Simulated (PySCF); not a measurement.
# The cost of calculations on C5H7FSe

C5H7FSe (SMILES FC1=CCCC[Se]1) has 14 atoms, and is taken here as neutral and with spin multiplicity 1. An NMR calculation at the PBE0/pcSseg-1 level (178 basis functions) finished in 20 s in PySCF, on 1 thread of an Arm Neoverse V2.

Neighbour distances: C–Se 1.90 to 1.97 Å, C–F 1.35 Å, C–C 1.32 to 1.53 Å, C–H 1.08 to 1.10 Å. NMR calculations with field gradients, computed with PySCF 2.14.0 (with in-house routines). Settings: pcSseg-1 (178 functions); density fitting. Each one ran with 1 thread of an Arm Neoverse V2.

| Method | Mean C shielding (ppm) | Mean H shielding (ppm) | HOMO–LUMO gap (eV) | Wall time | Notes |
| --- | --- | --- | --- | --- | --- |
| PBE | 108.5 | 28.65 | 4.05 | 30 s | also a triplet excitation |
| PBE0 | 113.4 | 28.79 | 6.10 | 20 s |  |

No ratio is drawn from the two times, since the runs differ in settings.

Each time is the wall time of a single run on a host shared with other jobs, which makes it rough. The results hold for the settings shown, and need not be converged.
